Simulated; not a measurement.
Ga64NO95: results and run times by method

The system is a supercell of composition Ga64NO95. A run at the HSE06 level (160 atoms, 1×1×1 k mesh) finished in 2.5 min, on one NVIDIA H100 GPU and 4 threads of an AMD EPYC 7R13 (Zen 3), building on an earlier run.

Cell: 160 atoms, edges of 12.456, 12.333 and 11.754 Å, angles of 90°, 103.7° and 90°, 10.96 Å³ per atom. Single points with forces, run with an electronic-structure code. Settings: spin-polarised; total moment held. Each one ran with one NVIDIA H100 GPU and 4 threads of an AMD EPYC 7R13 (Zen 3).

Method  Basis                         k mesh         Gap (eV)  Largest force (eV/Å)  Net moment (μB)  Wall time  Notes
PBE     PAW (an earlier set), 420 eV  2×2×2 shifted  1.56      0.024                 1.00             90 s       started from an earlier run; also populations, field gradients and analysis of states
r²SCAN  PAW (an earlier set), 500 eV  1×1×1          2.42      0.239                 1.00             11 s
HSE06   PAW (an earlier set), 420 eV  1×1×1          3.67      0.333                 1.00             2.5 min    started from an earlier run; also populations, field gradients and analysis of states

No ratio to PBE is drawn for r²SCAN or HSE06, since the runs differ in settings.

Times are wall-clock times, each measured once on a host shared with other jobs, which makes it rough. Other jobs may have used the GPU too. The program was a development build of December 2026, and later builds may differ in speed. With spin, its times can include a search for a lower state. Gaps lie between the cell's highest filled and lowest empty level on the k mesh. The results hold for the settings shown, and need not be converged.
